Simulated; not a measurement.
# SiNOClF at 2 levels of theory: results, times and hardware

SiNOClF (SMILES F[Si]Cl.[N][O]) has 5 atoms, and is taken here as neutral and with spin multiplicity 2. A run at the r²SCAN-D4/def2-SVP level (78 basis functions) took 7.5 s, on 1 thread of an Intel Xeon Platinum 8259CL (Cascade Lake). Every run below took under ten seconds.

Neighbour distances: Si–Cl 2.04 Å, Si–F 1.63 Å, N–O 1.16 Å. No bond of normal length joins SiClF and NO, which come within 2.88 Å. Single points, computed with an electronic-structure code. Settings: unrestricted. Each one ran with 1 thread of an Intel Xeon Platinum 8259CL (Cascade Lake).

| Method | Basis | Energy (hartree) | Wall time | Notes |
| --- | --- | --- | --- | --- |
| r²SCAN-D4 | def2-SVP (78 functions) | −978.91617 | 7.5 s | no search from other starts |
| HF | STO-3G (33 functions) | −965.79942 | 2.2 s |  |

No cost ratio is given, since the runs differ in settings. ⟨S²⟩ of the unrestricted determinant reaches 0.99, against 0.75 for a pure spin state.

The r²SCAN-D4/def2-SVP run was launched with `dft run input.yaml --threads 1 --pin off --max-ram 2610MiB --events-out events.jsonl --progress --plain --runs-dir runs`.

Each time is the wall time of a single run on a shared host, where other jobs can slow it. The times of the program are those of a development build of December 2026. Unless noted, its times include a search for a lower state from other starts. Results belong to these settings; their convergence is not shown here.
